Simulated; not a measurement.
# Timings for CP: PBE, B2PLYP and more

CP has 2 atoms, and is taken here with a charge of +1 and with spin multiplicity 1. A run at the B2PLYP/def2-QZVPP level (127 basis functions) finished in 22 s, on 1 thread of an Arm Neoverse V1. Every run below took under five minutes.

Neighbour distances: C–P 1.55 Å. Single points, computed with an electronic-structure code.

| Method | Basis | Energy (hartree) | Correlation energy (hartree) | Wall time | Hardware | Notes |
| --- | --- | --- | --- | --- | --- | --- |
| BLYP | def2-QZVPP (127 functions) | −378.92632 | – | 29 s | 1 thread, Arm Neoverse V1 | unrestricted |
| PBE | def2-QZVPP (127 functions) | −378.71394 | – | 20 s | 1 thread, Arm Neoverse V1 | unrestricted |
| B97M-V | def2-QZVPP (127 functions) | −378.82973 | – | 66 s | 1 thread, Arm Neoverse V1 | unrestricted |
| r²SCAN | def2-QZVPP (127 functions) | −378.87097 | – | 40 s | 1 thread, Arm Neoverse V1 | unrestricted |
| HF | def2-QZVPP (127 functions) | −378.13726 | – | 11 s | 1 thread, Arm Neoverse V1 | unrestricted |
| B3LYP | def2-QZVPP (127 functions) | −378.93837 | – | 20 s | 1 thread, Arm Neoverse V1 | unrestricted |
| PBE0 | def2-QZVPP (127 functions) | −378.73739 | – | 17 s | 1 thread, Arm Neoverse V1 | unrestricted |
| ωB97M-V | def2-QZVPP (127 functions) | −378.88499 | – | 40 s | 1 thread, Arm Neoverse V1 | unrestricted |
| B2PLYP | def2-QZVPP (127 functions) | −378.76841 | – | 22 s | 1 thread, Arm Neoverse V1 | 6 frozen orbitals; unrestricted |
| MP2 | 6-31G* (34 functions) | −378.18600 | −0.18742 | 1.0 s | 1 thread, AMD EPYC 7B13 (Zen 3) | 6 frozen orbitals; also forces |
| RPA@PBE | 6-31G (22 functions) | −378.21189 | −0.24657 | 3.4 s | 1 thread, AMD EPYC 7B13 (Zen 3) | 6 frozen orbitals; unrestricted |
| CCSD(T) | 6-31G (22 functions) | −378.15753 | −0.22533 | 0.97 s | 1 thread, AMD EPYC 7B13 (Zen 3) | 6 frozen orbitals |
| CCSDT(Q) | def2-mTZVP (41 functions) | −378.31376 | −0.29665 | 3.0 s | 1 thread, AMD EPYC 7B13 (Zen 3) | 6 frozen orbitals; no search from other starts |
| CCSDTQ | 6-31G (22 functions) | −378.15928 | −0.22707 | 4.8 s | 1 thread, AMD EPYC 7B13 (Zen 3) | 6 frozen orbitals |
| full CI | 6-31G (22 functions) | −378.15972 | – | 5.5 s | 1 thread, AMD EPYC 7B13 (Zen 3) | 6 frozen orbitals |

With matching settings and hardware, full CI/6-31G took about 1.1 times as long as CCSDTQ/6-31G. ⟨S²⟩ of the unrestricted determinant reaches 1.34, against 0.00 for a pure spin state. CCSDTQ/6-31G lies 1.75 millihartree below CCSD(T)/6-31G. The T1 diagnostic reaches 0.078, so coupled cluster is less dependable here than usual.

The B2PLYP/def2-QZVPP run was launched with `dft run in.yaml --threads 1 --pin off --events-out ev --progress --plain --max-ram 2393MiB`.

Times are wall-clock times, each measured once on a shared host, where other jobs can slow it. The times of the program are those of a development build of December 2026. Unless noted, its times include a search for a lower state from other starts. The results hold for the settings shown, and need not be converged.
